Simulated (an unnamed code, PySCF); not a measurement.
# The cost of calculations on C5H9FO

C5H9FO (SMILES CC(C)(C)C(=O)F) has 16 atoms, and is taken here as neutral and with spin multiplicity 1.

Neighbour distances: C–F 1.35 Å, C–O 1.18 Å, C–C 1.51 to 1.54 Å, C–H 1.10 Å. NMR calculations, computed with PySCF 2.14.0 (with in-house routines). Settings: pcSseg-1 (164 functions); density fitting. Each run used 1 thread of an Intel Xeon Platinum 8175M (Skylake).

| Method | Mean C shielding (ppm) | Mean H shielding (ppm) | HOMO–LUMO gap (eV) | Wall time |
| --- | --- | --- | --- | --- |
| BP86 | 119.1 | 30.01 | 5.58 | 54 s |
| KT2 | 124.8 | 29.93 | 5.77 | 56 s |
| B3LYP | 118.6 | 30.14 | 7.85 | 27 s |
| CAM-B3LYP | 122.0 | 30.10 | 11.11 | 37 s |

At the same numerical settings on the same kind of machine, B3LYP took about 0.51 times as long as BP86. A ratio under one can come from fewer iterations or a quieter host.

Another geometry was used too. Neighbour distances: C–F 1.36 Å, C–O 1.19 Å, C–C 1.51 to 1.54 Å, C–H 1.10 Å. Single points, computed with the unnamed code. Hardware for each run: 4 threads of an Arm Neoverse V1.

| Method | Basis | Energy (hartree) | Correlation energy (hartree) | Notes |
| --- | --- | --- | --- | --- |
| MP2 | def2-TZVPP (343 functions) | −370.38590 | −1.33520 | 7 frozen orbitals |
| CCSD(T) | def2-SVP (143 functions) | −369.78686 | −1.16400 | 7 frozen orbitals |

Another geometry was used too. Neighbour distances: C–F 1.37 Å, C–O 1.18 Å, C–C 1.50 to 1.53 Å, C–H 1.09 Å. Single point, run with the unnamed code. Settings: def2-SVP (143 functions); no search from other starts; r²SCAN-D4 on 4 threads of an Arm Neoverse V1. Result: energy −370.56413 hartree.

The CCSD(T)/def2-SVP run was launched with `dft run input.yaml --threads 4 --pin off --max-ram 7830MiB --events-out events.jsonl --progress --plain --runs-dir runs`.

Times are wall-clock times, each measured once on a shared host, where other jobs can slow it. Results belong to these settings; their convergence is not shown here.
